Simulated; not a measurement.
# C5H10Si at 3 levels of theory: results, times and hardware

C5H10Si (SMILES C#CC[SiH](C)C) has 16 atoms, and is taken here as neutral and with spin multiplicity 1. A run at the CCSD(T)/def2-SVP level (138 basis functions) needed 57 s, on 2 threads of an Arm Neoverse N1. Every run below took under a minute.

Neighbour distances: Si–C 1.88 to 1.91 Å, C–C 1.21 to 1.45 Å, Si–H 1.50 Å, C–H 1.07 to 1.10 Å. Single points, run with an electronic-structure code. Each one ran with 2 threads of an Arm Neoverse N1.

| Method | Basis | Energy (hartree) | Correlation energy (hartree) | Wall time | Notes |
| --- | --- | --- | --- | --- | --- |
| MP2 | def2-TZVPP (337 functions) | −485.10120 | −0.95865 | 24 s | 10 frozen orbitals |
| CCSD(T) | def2-SVP (138 functions) | −484.70597 | −0.88286 | 57 s | 10 frozen orbitals |

No ratio is drawn from the two times, since the runs differ in settings.

Another geometry was used too. Neighbour distances: Si–C 1.90 to 1.92 Å, C–C 1.20 to 1.44 Å, Si–H 1.47 Å, C–H 1.05 to 1.09 Å. Single point, computed with an electronic-structure code. Settings: def2-SVP (138 functions); no search from other starts. r²SCAN-D4 took 5.1 s on 2 threads of an Arm Neoverse N1. Result: energy −485.60920 hartree, HOMO–LUMO gap 7.02 eV.

The CCSD(T)/def2-SVP run was launched with `dft run input.yaml --threads 2 --pin off --max-ram 5220MiB --events-out events.jsonl --progress --plain --runs-dir runs`.

Each time is the wall time of a single run on a shared host, where other jobs can slow it. The times of the program are those of a development build of December 2026. Unless noted, its times include a search for a lower state from other starts. The results hold for the settings shown, and need not be converged.
